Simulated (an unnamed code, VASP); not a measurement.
What PBE and HSE06 cost for ScHO2

The system is a crystal of composition ScHO2. A run at the HSE06 level (8 atoms, 6×6×4 k mesh) finished in 98 s in the unnamed code, on 4 threads of an AMD EPYC 9R45 (Zen 5).

Cell: 8 atoms, space group Cmc2_1, edges of 6.636, 6.636 and 4.021 Å, angles of 90°, 90° and 151.7°, 10.49 Å³ per atom. Single points with forces, stress and bands on a path, computed with the unnamed code. Settings: no spin polarisation. Each one ran with 4 threads of an AMD EPYC 9R45 (Zen 5).

Method  Basis        k mesh  Gap (eV)  Pressure (GPa)  Largest force (eV/Å)  Wall time  Notes
PBE     PAW, 420 eV  8×8×6   4.51      4.1             0.381                 3.8 s      also fields on a grid
r²SCAN  PAW, 500 eV  8×8×6   5.01      0.9             0.051                 6.5 s      also fields on a grid
HSE06   PAW, 420 eV  6×6×4   6.32      0.5             0.205                 98 s
PBE0    PAW, 420 eV  6×6×4   7.08      0.4             0.209                 1.8 min

No ratio to PBE is drawn for r²SCAN, HSE06 or PBE0, since the runs differ in settings.

Another cell: 8 atoms, space group Cmc2_1, edges of 6.656, 6.656 and 4.036 Å, angles of 90°, 90° and 151.7°, 10.61 Å³ per atom. Single points with forces and stress, run with VASP 6.6.1. Settings: no spin polarisation.

Method  Basis                      k mesh  Gap (eV)  Pressure (GPa)  Largest force (eV/Å)  Hardware                                             Notes
PBEsol  PAW (H, O, Sc_sv), 600 eV  6×6×5   4.40      −1.4            0.656                 1 MPI rank, Intel Xeon                               also fields on a grid
r²SCAN  PAW (H, O, Sc_sv), 520 eV  4×4×4   4.98      0.2             0.009                 1 × NVIDIA H100 + 1 MPI rank, AMD EPYC 7R13 (Zen 3)  symmetry off

r²SCAN includes a first step with PBE.

Starting cell: 8 atoms, space group Cmc2_1, edges of 6.608, 6.608 and 4.028 Å, angles of 90°, 90° and 151.5°, 10.48 Å³ per atom. Relaxation of cell and atoms, computed with the unnamed code. Further output: fields on a grid. Settings: plane waves to 500 eV with PAW; an 8×8×6 k mesh; no spin polarisation. r²SCAN+rVV10 took 46 s on 4 threads of an AMD EPYC 9R45 (Zen 5). Result: relaxed volume 10.49 Å³/atom, gap 4.99 eV.

The HSE06 run was launched with:
    dft run input.yaml --threads 4 --pin off --max-ram 5529MiB --backend cpu --events-out ev --progress --plain --runs-dir out

Times are wall-clock times, each measured once on a shared host, where other jobs can slow it. The unnamed code was a development build of December 2026, and later builds may differ in speed. Gaps are read on the k mesh, which can miss the band edges. The results hold for the settings shown, and need not be converged.
